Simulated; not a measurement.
Timings for Al3BO6: PBE, HSE06 and more

The system is a crystal of composition Al3BO6. A run at the HSE06 level (10 atoms, 6×6×4 k mesh) finished in 3.4 min, on 4 threads of an Arm Neoverse V1.

Cell: 10 atoms, space group Cm, edges of 6.013, 6.013 and 5.300 Å, angles of 101.8°, 101.8° and 26.9°, 8.48 Å³ per atom. Single points with forces, stress and bands on a path, run with an electronic-structure code. Settings: no spin polarisation. Hardware for each run: 4 threads of an Arm Neoverse V1.

Method  Basis        k mesh   Gap (eV)  Pressure (GPa)  Largest force (eV/Å)  Wall time  Notes
PBE     PAW, 420 eV  10×10×6  5.09      6.9             0.172                 18 s
r²SCAN  PAW, 500 eV  10×10×6  5.91      0.0             0.005                 35 s       also fields on a grid
HSE06   PAW, 420 eV  6×6×4    7.05      −1.1            0.181                 3.4 min
PBE0    PAW, 420 eV  6×6×4    7.81      −1.1            0.175                 3.4 min

No ratio to PBE is drawn for r²SCAN, HSE06 or PBE0, since the runs differ in settings.

Starting cell: 10 atoms, space group Cm, edges of 6.083, 6.083 and 5.344 Å, angles of 101.7°, 101.7° and 26.9°, 8.74 Å³ per atom. Relaxation of cell and atoms, run with an electronic-structure code. Settings: plane waves to 500 eV with PAW; an 8×8×4 k mesh; no spin polarisation. r²SCAN took 77 s on 4 threads of an Arm Neoverse V1. Result: relaxed volume 8.48 Å³/atom, gap 5.91 eV.

The HSE06 run was launched with:
    dft run input.yaml --threads 4 --pin off --max-ram 6451MiB --backend cpu --events-out ev --progress --plain --runs-dir out

Each time is the wall time of a single run on a host shared with other jobs, which makes it rough. The program was a development build of December 2026, and later builds may differ in speed. Gaps are read on the k mesh, which can miss the band edges. The results hold for the settings shown, and need not be converged.
